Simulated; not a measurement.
# C54H38 at 7 levels of theory: results, times and hardware

C54H38 (SMILES c1ccc(-c2ccc(-c3ccc(-c4ccc(-c5ccc(-c6ccc(-c7ccc(-c8ccc(-c9ccccc9)cc8)cc7)cc6)cc5)cc4)cc3)cc2)cc1) has 92 atoms, and is taken here as neutral and with spin multiplicity 1. A run at the RPA@PBE/def2-SVP level (946 basis functions) needed 27 s, on one NVIDIA H100 GPU and 4 threads of an AMD EPYC 7R13 (Zen 3), building on an earlier run. Every run below took under a minute.

Neighbour distances: C–C 1.40 to 1.48 Å, C–H 1.10 Å. Single points, computed with an electronic-structure code. Settings: no search from other starts. Each run used one NVIDIA H100 GPU and 4 threads of an AMD EPYC 7R13 (Zen 3).

| Method | Basis | Energy (hartree) | Correlation energy (hartree) | HOMO–LUMO gap (eV) | Wall time | Notes |
| --- | --- | --- | --- | --- | --- | --- |
| PBE-D4 | def2-SVP (946 functions) | −2076.71343 | – | 2.57 | 8.5 s | density fitting; started from an earlier run |
| r²SCAN-D4 | def2-SVP (946 functions) | −2078.04965 | – | 2.75 | 12 s | density fitting; started from an earlier run |
| HF | 6-31G (562 functions) | −2066.35493 | – | 8.74 | 11 s | density fitting |
| B3LYP-D4 | 6-31G (562 functions) | −2080.46047 | – | 3.84 | 11 s | density fitting |
| PBE0 | def2-SVP (946 functions) | −2076.77951 | – | – | 13 s | density fitting; also forces |
| MP2 | def2-SVP (946 functions) | −2072.57149 | −7.01347 | – | 29 s | 54 frozen orbitals; started from an earlier run |
| RPA@PBE | def2-SVP (946 functions) | −2076.00773 | −10.81139 | – | 27 s | 54 frozen orbitals; started from an earlier run |

No ratio to PBE-D4/def2-SVP is drawn for the higher levels, because of different settings or a start from an earlier run.

The RPA@PBE/def2-SVP run was launched with `dft run in.yaml --threads 4 --pin off --events-out ev --progress --plain --max-ram 66560MiB --backend cuda --devices 0, --max-vram 37GiB`.

Each time is the wall time of a single run on a shared host, where other jobs can slow it. Other jobs may have used the GPU too. The times of the program are those of a development build of December 2026. Results belong to these settings; their convergence is not shown here.
